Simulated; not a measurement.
# Ba7Ti8CoO24 at 2 levels of theory: results, times and hardware

The system is a supercell of composition Ba7Ti8CoO24 with a charge of −1 per cell. A run at the HSE06 level (40 atoms, 1×1×1 shifted k mesh) took 2.3 min, on 7 threads of an Arm Neoverse V2. Every run below took under five minutes.

Cell: 40 atoms, edges of 7.940 Å, angles of 90°, 12.52 Å³ per atom. Single points with forces, populations and analysis of states, run with an electronic-structure code. Settings: a 1×1×1 shifted k mesh; no spin polarisation; symmetry off. Each one ran with 7 threads of an Arm Neoverse V2.

| Method | Basis | Gap (eV) | Largest force (eV/Å) | Wall time |
| --- | --- | --- | --- | --- |
| r²SCAN | PAW, 500 eV | 0.83 | 0.366 | 19 s |
| HSE06 | PAW, 420 eV | 1.87 | 0.693 | 2.3 min |

No ratio is drawn from the two times, since the runs differ in settings.

The HSE06 run was launched with `dft run in.yaml --threads 7 --pin off --max-ram 13300MiB --runs-dir r --events-out ev --progress --plain`.

Times are wall-clock times, each measured once on a host shared with other jobs, which makes it rough. The times of the program are those of a development build of December 2026. Gaps lie between the cell's highest filled and lowest empty level on the k mesh. The 1×1×1 mesh is coarse, and a denser one would cost more. Results belong to these settings; their convergence is not shown here.
